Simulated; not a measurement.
# What PBE and RPA@PBE cost for Cs2Cl2

Cs2Cl2 has 4 atoms, and is taken here with a charge of +1 and with spin multiplicity 4, which need not be its ground state. A run at the RPA@PBE/def2-TZVP level (132 basis functions) took 4.6 s, on 4 threads of an Arm Neoverse V1, building on an earlier run. Every run below took under a minute.

Neighbour distances: Cl–Cl 2.40 Å. No bond of normal length joins Cs, Cs and Cl2, which come within 4.48 Å. Single points, computed with an electronic-structure code. Settings: def2-TZVP (132 functions); unrestricted; no search from other starts; core potential; started from an earlier run. Each run used 4 threads of an Arm Neoverse V1.

| Method | Energy (hartree) | Correlation energy (hartree) | Wall time | Notes |
| --- | --- | --- | --- | --- |
| PBE-D4 | −960.14056 | – | 6.0 s |  |
| revPBE-D4 | −960.40635 | – | 6.0 s |  |
| r²SCAN-D4 | −960.44274 | – | 18 s |  |
| HF | −958.51474 | – | 3.2 s |  |
| B3LYP-D4 | −960.54310 | – | 11 s |  |
| PBE0-D4 | −960.18045 | – | 7.0 s |  |
| r²SCANh-D4 | −960.42141 | – | 17 s |  |
| MP2 | −959.05115 | −0.53641 | 1.7 s | 10 frozen orbitals |
| RPA@PBE | −959.42220 | −0.96953 | 4.6 s | 10 frozen orbitals |

No ratio to PBE-D4 is drawn for the higher levels, because of a start from an earlier run.

The RPA@PBE run was launched with `dft run in.yaml --threads 4 --pin off --events-out ev --progress --plain --max-ram 3916MiB`.

Times are wall-clock times, each measured once on a host shared with other jobs, which makes it rough. The program was a development build of December 2026, and later builds may differ in speed. The results hold for the settings shown, and need not be converged.
